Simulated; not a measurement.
# What r²SCAN and CCSD(T) cost for C6H10NO

C6H10NO (SMILES CCc1c[n+](C)co1) has 18 atoms, and is taken here with a charge of +1 and with spin multiplicity 1. A run at the CCSD(T)/def2-SVP level (162 basis functions) needed 63 s, on 4 threads of an Arm Neoverse V2. Every run below took under five minutes.

Neighbour distances: C–O 1.30 to 1.37 Å, C–N 1.31 to 1.46 Å, C–C 1.36 to 1.53 Å, C–H 1.09 to 1.10 Å. Single points, run with an electronic-structure code. Each run used 4 threads of an Arm Neoverse V2.
- MP2 (def2-TZVPP, 388 functions; 8 frozen orbitals): 13 s; energy −363.66078 hartree, correlation energy −1.40939 hartree
- CCSD(T) (def2-SVP, 162 functions; 8 frozen orbitals): 63 s; energy −363.10520 hartree, correlation energy −1.26067 hartree

No cost ratio is given, since the runs differ in settings.

Another geometry was used too. Neighbour distances: C–O 1.30 to 1.35 Å, C–N 1.32 to 1.44 Å, C–C 1.37 to 1.53 Å, C–H 1.07 to 1.09 Å. Single point, computed with an electronic-structure code. Settings: def2-SVP (162 functions); no search from other starts. r²SCAN-D4 took 2.0 s on 4 threads of an Arm Neoverse V2. Result: energy −363.90632 hartree.

The CCSD(T)/def2-SVP run was launched with `dft run input.yaml --threads 4 --pin off --max-ram 7830MiB --events-out events.jsonl --progress --plain --runs-dir runs`.

Times are wall-clock times, each measured once on a host shared with other jobs, which makes it rough. The program was a development build of December 2026, and later builds may differ in speed. Unless noted, its times include a search for a lower state from other starts. The results hold for the settings shown, and need not be converged.
